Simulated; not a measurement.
# C3H8AlCl at 8 levels of theory: results, times and hardware

C3H8AlCl has 13 atoms, and is taken here as neutral and with spin multiplicity 1. A run at the CCSD(T)/def2-TZVPP level (289 basis functions) finished in 3.0 min, on 4 threads of an Arm Neoverse V2.

Neighbour distances: Al–Cl 2.50 Å, C–Cl 1.85 Å, Al–C 1.95 to 1.97 Å, C–H 1.09 to 1.10 Å. Single points, computed with an electronic-structure code. Each run used 4 threads of an Arm Neoverse V2.

| Method | Basis | Energy (hartree) | Correlation energy (hartree) | HOMO–LUMO gap (eV) | Dipole (D) | Wall time | Notes |
| --- | --- | --- | --- | --- | --- | --- | --- |
| PBE-D4 | def2-TZVPP (289 functions) | −821.36030 | – | 5.11 | 1.08 | 2.7 s | also forces |
| r²SCAN-D4 | def2-TZVPP (289 functions) | −821.72107 | – | 5.71 | 1.19 | 11 s | also forces |
| PBE0-D4 | def2-TZVPP (289 functions) | −821.44275 | – | 7.35 | – | 3.3 s |  |
| ωB97M-V | def2-TZVPP (289 functions) | −821.73783 | – | 11.17 | 1.20 | 12 s | also forces |
| ωB97X-V | def2-TZVPP (289 functions) | −821.70895 | – | 11.68 | – | 8.5 s |  |
| B2PLYP | def2-TZVPP (289 functions) | −821.48558 | – | – | – | 5.5 s | 13 frozen orbitals |
| MP2 | def2-QZVPP (551 functions) | −820.64748 | −0.86277 | – | – | 23 s | 13 frozen orbitals |
| CCSD(T) | def2-TZVPP (289 functions) | −820.65881 | −0.89963 | – | – | 3.0 min | 13 frozen orbitals |

At the same numerical settings on the same kind of machine, ωB97M-V/def2-TZVPP took about 4.4 times as long as PBE-D4/def2-TZVPP. No ratio to PBE-D4/def2-TZVPP is drawn for the other higher levels, because of different settings or possibly different loads on the hosts.

The CCSD(T)/def2-TZVPP run was launched with `dft run in.yaml --threads 4 --pin off --events-out ev --progress --plain --max-ram 10444MiB`.

Each time is the wall time of a single run on a shared host, where other jobs can slow it. The program was a development build of December 2026, and later builds may differ in speed. Unless noted, its times include a search for a lower state from other starts. The results hold for the settings shown, and need not be converged.
